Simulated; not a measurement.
# Timings for BN2H4F: PBE, CCSD(T) and more

BN2H4F has 8 atoms, and is taken here as neutral and with spin multiplicity 1. A run at the CCSD(T)/def2-TZVPP level (180 basis functions) finished in 17 s, on 2 threads of an Intel Xeon 6975P-C (Granite Rapids). Every run below took under a minute.

Neighbour distances: B–F 1.36 Å, B–N 1.32 to 1.62 Å, N–H 1.01 to 1.02 Å. Single points, run with an electronic-structure code. Each one ran with 2 threads of an Intel Xeon 6975P-C (Granite Rapids).

| Method | Basis | Energy (hartree) | Correlation energy (hartree) | HOMO–LUMO gap (eV) | Wall time | Notes |
| --- | --- | --- | --- | --- | --- | --- |
| BLYP-D4 | def2-TZVPP (180 functions) | −236.74096 | – | – | 0.90 s |  |
| PBE-D4 | def2-TZVPP (180 functions) | −236.52023 | – | – | 1.1 s |  |
| B97M-V | def2-TZVPP (180 functions) | −236.73988 | – | – | 3.1 s |  |
| r²SCAN-D4 | def2-TZVPP (180 functions) | −236.66675 | – | – | 1.6 s |  |
| HF | STO-3G (24 functions) | −232.23269 | – | – | 0.10 s |  |
| B3LYP-D4 | def2-TZVPP (180 functions) | −236.80109 | – | – | 1.5 s |  |
| PBE0-D4 | def2-TZVPP (180 functions) | −236.52911 | – | 6.17 | 1.2 s |  |
| ωB97M-V | def2-TZVPP (180 functions) | −236.70700 | – | – | 3.0 s |  |
| B2PLYP | def2-TZVPP (180 functions) | −236.62357 | – | – | 2.4 s | 4 frozen orbitals |
| MP2 | def2-QZVPP (348 functions) | −236.38444 | −0.84530 | – | 9.5 s | 4 frozen orbitals |
| RPA@PBE | def2-TZVPP (180 functions) | −236.70580 | −1.21990 | – | 3.7 s | 4 frozen orbitals |
| CCSD(T) | def2-TZVPP (180 functions) | −236.35760 | −0.82969 | – | 17 s | 4 frozen orbitals |

With matching settings and hardware, B2PLYP/def2-TZVPP took about 2.1 times as long as PBE-D4/def2-TZVPP, RPA@PBE/def2-TZVPP about 3.2 times and CCSD(T)/def2-TZVPP about 14 times. No ratio to PBE-D4/def2-TZVPP is drawn for MP2/def2-QZVPP, since the runs differ in settings.

The CCSD(T)/def2-TZVPP run was launched with `dft run in.yaml --threads 2 --pin off --events-out ev --progress --plain --max-ram 4352MiB`.

Times are wall-clock times, each measured once on a host shared with other jobs, which makes it rough. The times of the program are those of a development build of December 2026. Unless noted, its times include a search for a lower state from other starts. Results belong to these settings; their convergence is not shown here.
